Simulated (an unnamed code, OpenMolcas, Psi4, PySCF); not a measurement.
# SiH2Br: results and run times by method

SiH2Br (SMILES [SiH2-]Br) has 4 atoms, and is taken here with a charge of −1 and with spin multiplicity 1.

Neighbour distances: Si–Br 2.43 Å, Si–H 1.50 Å. Single points, computed with the unnamed code. Settings: STO-3G (29 functions). Each run used 1 thread of an Arm Neoverse V1.

| Method | Energy (hartree) | Correlation energy (hartree) | Wall time | Notes |
| --- | --- | --- | --- | --- |
| PBE | −2832.61338 | – | 1.3 s |  |
| revPBE | −2832.92746 | – | 1.4 s |  |
| r²SCAN | −2833.29190 | – | 3.3 s |  |
| HF | −2831.30461 | – | 0.28 s |  |
| B3LYP | −2833.22031 | – | 1.4 s |  |
| PBE0 | −2832.88735 | – | 1.3 s |  |
| ωB97M-V | −2833.34442 | – | 20 s |  |
| B2PLYP | −2832.74340 | – | 1.7 s | 14 frozen orbitals |
| MP2 | −2831.33870 | −0.03409 | 0.24 s | 14 frozen orbitals |
| RPA@PBE | −2831.38691 | −0.09430 | 2.0 s | 14 frozen orbitals |
| CCSD(T) | −2831.35444 | −0.04982 | 0.32 s | 14 frozen orbitals |
| CCSDT | −2831.35451 | −0.04989 | 0.55 s | 14 frozen orbitals |
| CCSDT(Q) | −2831.35450 | −0.04988 | 0.59 s | 14 frozen orbitals |
| CCSDTQ | −2831.35449 | −0.04988 | 14 s | 14 frozen orbitals |
| full CI | −2831.35449 | – | 0.99 s | 14 frozen orbitals |

On like hardware and at like settings, PBE0 took about as long as PBE, B2PLYP about 1.3 times as long and RPA@PBE about 1.6 times as long. No ratio to PBE is drawn for some of the others, because of different settings, a very short run or possibly different loads on the hosts.

The geometry is the same as above. Single points, computed with Psi4 1.11.

| Method | Basis | Energy (hartree) | Correlation energy (hartree) | HOMO–LUMO gap (eV) | Hardware | Notes |
| --- | --- | --- | --- | --- | --- | --- |
| revPBE | aug-cc-pVTZ (155 functions) | −2864.68396 | – | 2.23 | 1 thread, Intel Xeon Platinum 8375C (Ice Lake) | density fitting |
| TPSS | STO-3G (29 functions) | −2833.16862 | – | 5.44 | 1 thread, Intel Xeon Platinum 8375C (Ice Lake) |  |
| HF | def2-SVP (60 functions) | −2862.13635 | – | 10.90 | 1 thread, Intel Xeon 6975P-C (Granite Rapids) |  |
| PBE0 | def2-SVP (60 functions) | −2864.06996 | – | 5.21 | 1 thread, Intel Xeon Platinum 8581C (Emerald Rapids) | also forces |
| DSD-PBEP86 | def2-TZVPP (118 functions) | −2863.78204 | – | – | 1 thread, AMD EPYC 9R45 (Zen 5) | 14 frozen orbitals; density fitting for correlation |
| MP3 | def2-TZVPP (118 functions) | −2862.99088 | −0.43215 | – | 1 thread, AMD EPYC 9R45 (Zen 5) | 14 frozen orbitals |

No ratio to revPBE/aug-cc-pVTZ is drawn for the higher levels, since the runs differ in hardware or settings. The highest filled level lies above zero in at least one run, where the extra charge is then held only by the finite basis.

The geometry is the same as above. Single points, computed with PySCF 2.14.0. Settings: STO-6G (29 functions).

| Method | Energy (hartree) | Correlation energy (hartree) | HOMO–LUMO gap (eV) | Hardware | Notes |
| --- | --- | --- | --- | --- | --- |
| PBE | −2849.96349 | – | 5.04 | 1 thread, Arm Neoverse V1 |  |
| r²SCAN | −2850.64732 | – | 5.59 | 1 thread, Arm Neoverse V1 |  |
| PBE0 | −2850.21312 | – | 7.42 | 1 thread, Arm Neoverse V1 |  |
| B2PLYP | −2850.05535 | – | – | 1 thread, Arm Neoverse V1 | 14 frozen orbitals |
| MP2 | −2848.59876 | −0.03392 | – | 1 thread, Intel Xeon Platinum 8375C (Ice Lake) | 14 frozen orbitals |
| CISD | −2848.61304 | −0.04820 | – | 1 thread, Intel Xeon Platinum 8375C (Ice Lake) | 14 frozen orbitals |
| CCSD(T) | −2848.61445 | −0.04961 | – | 1 thread, Intel Xeon Platinum 8375C (Ice Lake) | 14 frozen orbitals |
| CCSDTQ | −2848.61450 | −0.04966 | – | 1 thread, Arm Neoverse V1 | 14 frozen orbitals |

The highest filled level lies above zero in at least one run, where the extra charge is then held only by the finite basis.

The geometry is the same as above. Single points, computed with OpenMolcas 26.06. Each run used 1 thread of an Arm Neoverse V2.

| Method | Basis | Energy (hartree) | HOMO–LUMO gap (eV) | Notes |
| --- | --- | --- | --- | --- |
| BP86 | def2-TZVP (97 functions) | −2865.22000 | 3.09 | also forces |
| SCAN | aug-pcseg-2 (155 functions) | −2865.20566 | 2.82 | RICD fitting |
| HF | def2-SVP (60 functions) | −2862.13635 | 10.90 | also forces |
| PBE0 | def2-SVP (60 functions) | −2864.06996 | 5.21 | also forces |
| B2PLYP | cc-pVDZ (55 functions) | −2864.30407 | – | 14 frozen orbitals |

The highest filled level lies above zero in at least one run, where the extra charge is then held only by the finite basis.

The MP3/def2-TZVPP run was launched with `psi4 -n 1 job.inp job.out`.

Times are wall-clock times, each measured once on a host shared with other jobs, which makes it rough. The times of the unnamed code are those of a development build of December 2026. Unless noted, its times include a search for a lower state from other starts. Results belong to these settings; their convergence is not shown here.
